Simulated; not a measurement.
Timings for C2H7GaS: PBE, CCSD(T) and more

C2H7GaS has 11 atoms, and is taken here as neutral and with spin multiplicity 1. A run at the CCSD(T)/def2-TZVPP level (250 basis functions) needed 3.1 min, on 4 threads of an Arm Neoverse V1. Every run below took under five minutes.

Neighbour distances include: Ga–S 2.67 Å, Ga–C 1.96 to 1.98 Å, C–S 1.84 Å, Ga–H 1.57 Å. Single points, computed with an electronic-structure code. Each one ran with 4 threads of an Arm Neoverse V1.

Method     Basis                       Energy (hartree)  Correlation energy (hartree)  HOMO–LUMO gap (eV)  Dipole (D)  Wall time  Notes
PBE-D4     def2-TZVPP (250 functions)  −2402.93267       –                             4.41                0.87        2.9 s      also forces
r²SCAN-D4  def2-TZVPP (250 functions)  −2403.41983       –                             4.90                0.91        6.0 s      also forces
PBE0-D4    def2-TZVPP (250 functions)  −2403.02021       –                             6.30                –           3.7 s
ωB97M-V    def2-TZVPP (250 functions)  −2403.32390       –                             10.06               0.89        14 s       also forces
ωB97X-V    def2-TZVPP (250 functions)  −2403.24598       –                             10.44               –           9.5 s
B2PLYP     def2-TZVPP (250 functions)  −2402.93226       –                             –                   –           6.0 s      16 frozen orbitals
MP2        def2-QZVPP (483 functions)  −2401.73419       −1.06026                      –                   –           28 s       16 frozen orbitals
CCSD(T)    def2-TZVPP (250 functions)  −2401.46876       −0.85007                      –                   –           3.1 min    16 frozen orbitals

On like hardware and at like settings, r²SCAN-D4/def2-TZVPP took about 2.1 times as long as PBE-D4/def2-TZVPP, and ωB97M-V/def2-TZVPP about 4.9 times. No ratio to PBE-D4/def2-TZVPP is drawn for the other higher levels, since the runs differ in settings.

The CCSD(T)/def2-TZVPP run was launched with:
    dft run in.yaml --threads 4 --pin off --events-out ev --progress --plain --max-ram 10444MiB

Each time is the wall time of a single run on a host shared with other jobs, which makes it rough. The program was a development build of December 2026, and later builds may differ in speed. Unless noted, its times include a search for a lower state from other starts. Results belong to these settings; their convergence is not shown here.
